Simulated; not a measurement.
# What PBE and CCSDTQ cost for GaAlO

GaAlO has 3 atoms, and is taken here as neutral and with spin multiplicity 1. A run at the CCSDTQ/cc-pVDZ level (59 basis functions) finished in 97 s, on one NVIDIA H100 GPU and 2 threads of an AMD EPYC 7R13 (Zen 3). Every run below took under five minutes.

Neighbour distances: Ga–Al 2.69 Å, Ga–O 1.66 Å. Single points, computed with an electronic-structure code.

| Method | Basis | Energy (hartree) | Correlation energy (hartree) | Wall time | Hardware | Notes |
| --- | --- | --- | --- | --- | --- | --- |
| LDA | cc-pVTZ (107 functions) | −2237.94231 | – | 4.9 s | 1 thread, AMD EPYC 7R13 (Zen 3) | unrestricted |
| PBE | cc-pVTZ (107 functions) | −2242.04547 | – | 12 s | 1 thread, AMD EPYC 7R13 (Zen 3) | unrestricted |
| r²SCAN | cc-pVTZ (107 functions) | −2242.46051 | – | 23 s | 1 thread, AMD EPYC 7R13 (Zen 3) | unrestricted |
| HF | cc-pVTZ (107 functions) | −2240.04215 | – | 40 s | 1 thread, AMD EPYC 7R13 (Zen 3) | unrestricted |
| B3LYP | cc-pVTZ (107 functions) | −2242.61073 | – | 4.7 s | 1 thread, AMD EPYC 7R13 (Zen 3) | unrestricted |
| PBE0 | cc-pVTZ (107 functions) | −2242.08659 | – | 5.0 s | 1 thread, AMD EPYC 7R13 (Zen 3) | unrestricted |
| ωB97M-V | cc-pVTZ (107 functions) | −2242.40276 | – | 14 s | 1 thread, AMD EPYC 7R13 (Zen 3) | unrestricted |
| B2PLYP | cc-pVTZ (107 functions) | −2241.97200 | – | 13 s | 1 thread, AMD EPYC 7R13 (Zen 3) | 20 frozen orbitals; unrestricted |
| RPA@PBE | cc-pVTZ (107 functions) | −2240.59538 | −0.61083 | 17 s | 1 thread, AMD EPYC 7R13 (Zen 3) | 20 frozen orbitals; unrestricted |
| CCSD(T) | cc-pVTZ (107 functions) | −2240.44281 | −0.40063 | 1.7 min | 1 × NVIDIA H100 + 2 threads, AMD EPYC 7R13 (Zen 3) | 20 frozen orbitals; unrestricted |
| CCSDT(Q) | cc-pVTZ (107 functions) | −2240.44671 | −0.40452 | 3.1 min | 1 × NVIDIA H100 + 2 threads, AMD EPYC 7R13 (Zen 3) | 20 frozen orbitals; unrestricted |
| CCSDTQ | cc-pVDZ (59 functions) | −2240.27530 | −0.33961 | 97 s | 1 × NVIDIA H100 + 2 threads, AMD EPYC 7R13 (Zen 3) | 20 frozen orbitals |

No ratio to PBE/cc-pVTZ is drawn for the higher levels, because of different hardware or settings or searches for a lower state. ⟨S²⟩ of the unrestricted determinant reaches 0.23, against 0.00 for a pure spin state. CCSDT(Q)/cc-pVTZ lies 3.90 millihartree below CCSD(T)/cc-pVTZ. The T1 diagnostic reaches 0.077, so coupled cluster is less dependable here than usual.

The CCSDTQ/cc-pVDZ run was launched with `dft run in.yaml --threads 2 --pin off --events-out ev --progress --plain --max-ram 24576MiB --backend cuda --devices 0, --max-vram 18GiB`.

Times are wall-clock times, each measured once on a host shared with other jobs, which makes it rough. Other jobs may have used the GPU too. The program was a development build of December 2026, and later builds may differ in speed. Unless noted, its times include a search for a lower state from other starts. Results belong to these settings; their convergence is not shown here.
